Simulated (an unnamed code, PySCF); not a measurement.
# C5H10FN: results and run times by method

C5H10FN (SMILES CCC(=N)CCF) has 17 atoms, and is taken here as neutral and with spin multiplicity 1. A run at the CCSD(T)/def2-SVP level (148 basis functions) needed 40 s in the unnamed code, on 4 threads of an Arm Neoverse V1.

Neighbour distances include: C–F 1.39 Å, C–N 1.28 Å, C–C 1.51 to 1.53 Å, N–H 1.03 Å. Single points, computed with the unnamed code. Hardware for each run: 4 threads of an Arm Neoverse V1.

| Method | Basis | Energy (hartree) | Correlation energy (hartree) | Wall time | Notes |
| --- | --- | --- | --- | --- | --- |
| MP2 | def2-TZVPP (357 functions) | −350.47906 | −1.30359 | 9.6 s | 7 frozen orbitals |
| CCSD(T) | def2-SVP (148 functions) | −349.92359 | −1.15100 | 40 s | 7 frozen orbitals |

No cost ratio is given, since the runs differ in settings.

Another geometry was used too. Neighbour distances include: C–F 1.38 Å, C–N 1.26 Å, C–C 1.50 to 1.53 Å, N–H 1.02 Å. NMR calculation, computed with PySCF 2.14.0 (with in-house routines). Settings: 6-31++G** (186 functions); density fitting; ωB97X-D. Result: mean C shielding 128.4 ppm, mean H shielding 28.62 ppm, HOMO–LUMO gap 10.32 eV.

Neighbour distances include: C–F 1.38 Å, C–N 1.26 Å, C–C 1.50 to 1.53 Å, N–H 1.02 Å. Single point, run with the unnamed code. Settings: def2-SVP (148 functions); no search from other starts. r²SCAN-D4 took 1.9 s on 4 threads of an Arm Neoverse V1. Result: energy −350.66991 hartree.

The CCSD(T)/def2-SVP run was launched with `dft run input.yaml --threads 4 --pin off --max-ram 7830MiB --events-out events.jsonl --progress --plain --runs-dir runs`.

Each time is the wall time of a single run on a shared host, where other jobs can slow it. The unnamed code was a development build of December 2026, and later builds may differ in speed. Unless noted, its times include a search for a lower state from other starts. Results belong to these settings; their convergence is not shown here.
